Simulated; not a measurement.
AlBSiH2: results and run times by method

AlBSiH2 has 5 atoms, and is taken here as neutral and with spin multiplicity 1. A run at the CCSD(T)/def2-TZVPP level (143 basis functions) needed 8.5 s, on 2 threads of an Arm Neoverse V1. Every run below took under ten seconds.

Neighbour distances include: Al–Si 2.27 Å, B–Si 1.83 Å, Al–B 2.20 Å, Al–H 1.58 Å. Single points, computed with an electronic-structure code. Settings: def2-TZVPP (143 functions). Hardware for each run: 2 threads of an Arm Neoverse V1.

Method     Energy (hartree)  Correlation energy (hartree)  HOMO–LUMO gap (eV)  Wall time  Notes
PBE-D4     −557.58708        –                             –                   1.3 s
r²SCAN-D4  −557.83499        –                             –                   2.9 s
B3LYP-D4   −557.95672        –                             –                   1.9 s
PBE0-D4    −557.63525        –                             3.28                1.8 s
ωB97M-V    −557.85076        –                             –                   6.5 s
CCSD(T)    −556.95019        −0.33809                      –                   8.5 s      11 frozen orbitals

At the same numerical settings on the same kind of machine, r²SCAN-D4 took about 2.2 times as long as PBE-D4, ωB97M-V about 5.0 times and CCSD(T) about 6.5 times.

The CCSD(T) run was launched with:
    dft run in.yaml --threads 2 --pin off --events-out ev --progress --plain --max-ram 4352MiB

Each time is the wall time of a single run on a host shared with other jobs, which makes it rough. The times of the program are those of a development build of December 2026. Unless noted, its times include a search for a lower state from other starts. The results hold for the settings shown, and need not be converged.
